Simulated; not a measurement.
# CH9NO2Si2 at 2 levels of theory: results, times and hardware

CH9NO2Si2 (SMILES CO[SiH](O)N[SiH3]) has 15 atoms, and is taken here as neutral and with spin multiplicity 3, which need not be its ground state. A run at the PBE0/def2-SVPD level (206 basis functions) finished in 22 s, on 2 threads of an Intel Xeon Platinum 8259CL (Cascade Lake). Every run below took under a minute.

Neighbour distances include: Si–O 1.66 Å, Si–N 1.73 to 1.75 Å, C–O 1.41 Å, Si–H 1.49 Å. Single point, computed with an electronic-structure code. Settings: def2-SVPD (206 functions); unrestricted. PBE0 took 22 s on 2 threads of an Intel Xeon Platinum 8259CL (Cascade Lake). Result: energy −826.73779 hartree.

Another geometry was used too. Neighbour distances include: Si–O 1.62 Å, Si–N 1.73 Å, C–O 1.40 Å, Si–H 1.46 to 1.47 Å. Single point, computed with an electronic-structure code. Settings: def2-SVP (137 functions); unrestricted; no search from other starts. r²SCAN-D4 took 5.7 s on 2 threads of an Intel Xeon Platinum 8259CL (Cascade Lake). Result: energy −827.03730 hartree.

The PBE0/def2-SVPD run was launched with `dft run input.yaml --threads 2 --pin off --max-ram 5220MiB --events-out events.jsonl --progress --plain --runs-dir runs`.

Each time is the wall time of a single run on a shared host, where other jobs can slow it. The program was a development build of December 2026, and later builds may differ in speed. Unless noted, its times include a search for a lower state from other starts. The results hold for the settings shown, and need not be converged.
